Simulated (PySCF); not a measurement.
# The cost of calculations on LaP10

LaP10 has 11 atoms, and is taken here with a charge of +1 and with spin multiplicity 1. A run at the TPSSh level (213 basis functions) finished in 34 s in PySCF, on 4 threads of an Arm Neoverse V2, building on an earlier run. Every run below took under a minute.

Neighbour distances: La–P 3.15 to 3.22 Å, P–P 2.15 to 2.16 Å. Single points with forces, computed with PySCF 2.14.0. Settings: La lcecp-1-SVP with ECP46, P def2-SVP (213 functions); density fitting; started from an earlier run. Each one ran with 4 threads of an Arm Neoverse V2.

| Method | Energy (hartree) | HOMO–LUMO gap (eV) | Wall time |
| --- | --- | --- | --- |
| BLYP | −3443.99257 | 1.27 | 17 s |
| TPSS | −3444.28590 | 1.40 | 24 s |
| HF | −3437.37241 | 7.58 | 19 s |
| TPSSh | −3444.20493 | 2.02 | 34 s |

No ratio to BLYP is drawn for TPSS or TPSSh, because of a start from an earlier run.

The TPSSh run was launched with `OMP_NUM_THREADS=4 python run.py`.

Times are wall-clock times, each measured once on a shared host, where other jobs can slow it. The results hold for the settings shown, and need not be converged.
